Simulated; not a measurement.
# ZrSn31O64 at 3 levels of theory: results, times and hardware

The system is a supercell of composition ZrSn31O64. A run at the HSE06 level (96 atoms, 1×1×1 k mesh) finished in 29 s, on one NVIDIA H100 GPU and 4 threads of an AMD EPYC 7R13 (Zen 3), building on an earlier run.

Cell: 96 atoms, edges of 11.626, 11.626 and 13.654 Å, angles of 54°, 54° and 71.9°, 12.58 Å³ per atom. Single points with forces, run with an electronic-structure code. Settings: no spin polarisation. Each run used one NVIDIA H100 GPU and 4 threads of an AMD EPYC 7R13 (Zen 3).

| Method | Basis | k mesh | Gap (eV) | Largest force (eV/Å) | Wall time | Notes |
| --- | --- | --- | --- | --- | --- | --- |
| PBE | PAW (an earlier set), 420 eV | 2×2×2 shifted | 1.39 | 0.056 | 17 s | started from an earlier run; also populations and analysis of states |
| r²SCAN | PAW (an earlier set), 500 eV | 1×1×1 | 1.48 | 0.272 | 3.9 s |  |
| HSE06 | PAW (an earlier set), 420 eV | 1×1×1 | 2.54 | 0.290 | 29 s | started from an earlier run; also populations and analysis of states |

No ratio to PBE is drawn for r²SCAN or HSE06, since the runs differ in settings.

Times are wall-clock times, each measured once on a host shared with other jobs, which makes it rough. Other jobs may have used the GPU too. The times of the program are those of a development build of December 2026. Gaps lie between the cell's highest filled and lowest empty level on the k mesh. Results belong to these settings; their convergence is not shown here.
